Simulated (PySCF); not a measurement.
# C3H12GeSi2 at 3 levels of theory: results, times and hardware

C3H12GeSi2 (SMILES [SiH3][SiH]([GeH3])C1CC1) has 18 atoms, and is taken here as neutral and with spin multiplicity 1. An NMR calculation at the PBE0/pcSseg-1 level (200 basis functions) finished in 53 s in PySCF, on 1 thread of an Arm Neoverse N1. Every run below took under a minute.

Neighbour distances include: Ge–Si 2.35 Å, Si–Si 2.33 Å, Si–C 1.89 Å, C–C 1.49 to 1.50 Å. NMR calculations, run with PySCF 2.14.0 (with in-house routines). Settings: density fitting.

| Method | Basis | Mean C shielding (ppm) | Mean H shielding (ppm) | HOMO–LUMO gap (eV) | Wall time | Hardware | Notes |
| --- | --- | --- | --- | --- | --- | --- | --- |
| B97-D | pcSseg-1 (200 functions) | 177.3 | 29.72 | 5.76 | 42 s | 1 thread, Arm Neoverse V1 | also fields on a grid |
| OLYP | pcSseg-0 (102 functions) | 184.9 | 31.33 | 6.23 | 18 s | 1 thread, Arm Neoverse V1 | also field gradients |
| PBE0 | pcSseg-1 (200 functions) | 183.7 | 29.59 | 7.56 | 53 s | 1 thread, Arm Neoverse N1 |  |

No ratio to B97-D/pcSseg-1 is drawn for PBE0/pcSseg-1, since the runs differ in hardware and settings.

Each time is the wall time of a single run on a host shared with other jobs, which makes it rough. The results hold for the settings shown, and need not be converged.
